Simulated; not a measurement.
Re2GeSe3 at 2 levels of theory: results, times and hardware

The system is a crystal of composition Re2GeSe3. A run at the r²SCAN level (6 atoms, 12×12×4 k mesh) finished in 49 s, on 1 thread of an Intel Xeon at 2.7 GHz.

Cell: 6 atoms, space group P-3m1, edges of 3.116, 3.116 and 13.009 Å, angles of 90°, 90° and 120°, 18.23 Å³ per atom. Single points with forces and stress, computed with an electronic-structure code. Settings: a 12×12×4 k mesh; no spin polarisation. Each one ran with 1 thread of an Intel Xeon at 2.7 GHz.

Method  Basis        Gap (eV)  Pressure (GPa)  Largest force (eV/Å)  Wall time  Notes
PBE     PAW, 420 eV  none      0.0             0.002                 1.9 min    also bands on a path, DOS, Bader charges, populations and fields on a grid
r²SCAN  PAW, 500 eV  none      −2.3            0.529                 49 s

No cost ratio is given, since the runs differ in settings.

The r²SCAN run was launched with:
    dft run input.yaml --threads 1 --pin off --max-ram 2560MiB --backend cpu --events-out ev --progress --plain --runs-dir out

Times are wall-clock times, each measured once on a host shared with other jobs, which makes it rough. The times of the program are those of a development build of December 2026. The results hold for the settings shown, and need not be converged.
